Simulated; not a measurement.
# The cost of calculations on CHClNOSn

CHClNOSn (SMILES O=C=[N][SnH][Cl]) has 6 atoms, and is taken here as neutral and with spin multiplicity 2. A run at the CCSD(T)/def2-TZVPP level (199 basis functions) needed 3.5 min, on 4 threads of an Intel Xeon Platinum 8581C (Emerald Rapids).

Neighbour distances include: Sn–Cl 2.34 Å, Sn–N 2.03 Å, C–O 1.16 Å, C–N 1.21 Å. Single points, run with an electronic-structure code. Settings: unrestricted; core potential. Hardware for each run: 4 threads of an Intel Xeon Platinum 8581C (Emerald Rapids).

| Method | Basis | Energy (hartree) | Correlation energy (hartree) | Dipole (D) | Wall time | Notes |
| --- | --- | --- | --- | --- | --- | --- |
| BLYP-D4 | def2-TZVPP (199 functions) | −843.24790 | – | – | 1.8 s |  |
| revPBE-D4 | def2-TZVPP (199 functions) | −843.24716 | – | – | 1.8 s |  |
| B97M-V | def2-TZVPP (199 functions) | −843.16581 | – | – | 5.0 s |  |
| r²SCAN-D4 | def2-TZVPP (199 functions) | −843.28254 | – | 3.15 | 3.8 s | also forces |
| HSE06-D4 | def2-TZVPP (199 functions) | −842.96637 | – | – | 3.2 s |  |
| PBE0-D4 | def2-TZVPP (199 functions) | −842.98323 | – | – | 2.7 s |  |
| r²SCANh-D4 | def2-TZVPP (199 functions) | −843.25619 | – | – | 4.6 s |  |
| B2PLYP | def2-TZVPP (199 functions) | −842.85620 | – | – | 4.3 s | 12 frozen orbitals |
| MP2 | def2-QZVPP (353 functions) | −842.09887 | −1.32123 | – | 12 s | 12 frozen orbitals |
| RPA@PBE | def2-TZVPP (199 functions) | −842.26462 | −1.58835 | – | 5.5 s | 12 frozen orbitals |
| CCSD(T) | def2-TZVPP (199 functions) | −841.85850 | −1.10306 | – | 3.5 min | 12 frozen orbitals |

No ratio to BLYP-D4/def2-TZVPP is drawn for the higher levels, because of different settings or searches for a lower state.

The CCSD(T)/def2-TZVPP run was launched with `dft run in.yaml --threads 4 --pin off --events-out ev --progress --plain --max-ram 10444MiB`.

Each time is the wall time of a single run on a host shared with other jobs, which makes it rough. The program was a development build of December 2026, and later builds may differ in speed. Unless noted, its times include a search for a lower state from other starts. The results hold for the settings shown, and need not be converged.
